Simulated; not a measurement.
# AlSiH3ClF: results and run times by method

AlSiH3ClF has 7 atoms, and is taken here as neutral and with spin multiplicity 1. A run at the r²SCAN-D4/def2-SVP level (83 basis functions) needed 1.7 s, on 2 threads of an Arm Neoverse V2. Every run below took under ten seconds.

Neighbour distances include: Si–Cl 2.53 Å, Al–Cl 2.20 Å, Al–Si 2.45 Å, Al–F 1.67 Å. No bond of normal length joins AlSiHClF, H and H, which come within 0.81 Å. Single points, run with an electronic-structure code. Hardware for each run: 2 threads of an Arm Neoverse V2.
- r²SCAN-D4 (def2-SVP, 83 functions; no search from other starts): 1.7 s; energy −1093.25294 hartree, HOMO–LUMO gap 0.94 eV
- HF (STO-3G, 35 functions): 0.14 s; energy −1078.93684 hartree

No cost ratio is given, since the runs differ in settings.

The r²SCAN-D4/def2-SVP run was launched with `dft run input.yaml --threads 2 --pin off --max-ram 4350MiB --events-out events.jsonl --progress --plain --runs-dir runs`.

Each time is the wall time of a single run on a host shared with other jobs, which makes it rough. The program was a development build of December 2026, and later builds may differ in speed. Unless noted, its times include a search for a lower state from other starts. Results belong to these settings; their convergence is not shown here.
